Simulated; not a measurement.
# CH3ClFSi: results and run times by method

CH3ClFSi (SMILES FC[SiH]Cl) has 7 atoms, and is taken here as neutral and with spin multiplicity 2. A run at the r²SCAN-D4/def2-SVP level (79 basis functions) finished in 2.8 s, on 1 thread of an Intel Xeon Platinum 8488C (Sapphire Rapids). Every run below took under ten seconds.

Neighbour distances include: Si–Cl 2.03 Å, Si–C 1.92 Å, C–F 1.38 Å, Si–H 1.46 Å. Single points, run with an electronic-structure code. Settings: unrestricted. Hardware for each run: 1 thread of an Intel Xeon Platinum 8488C (Sapphire Rapids).
- r²SCAN-D4 (def2-SVP, 79 functions; no search from other starts): 2.8 s; energy −888.96343 hartree
- HF (STO-3G, 31 functions): 0.36 s; energy −877.37651 hartree

No ratio is drawn from the two times, since the runs differ in settings.

The r²SCAN-D4/def2-SVP run was launched with `dft run input.yaml --threads 1 --pin off --max-ram 2610MiB --events-out events.jsonl --progress --plain --runs-dir runs`.

Times are wall-clock times, each measured once on a shared host, where other jobs can slow it. The times of the program are those of a development build of December 2026. Unless noted, its times include a search for a lower state from other starts. Results belong to these settings; their convergence is not shown here.
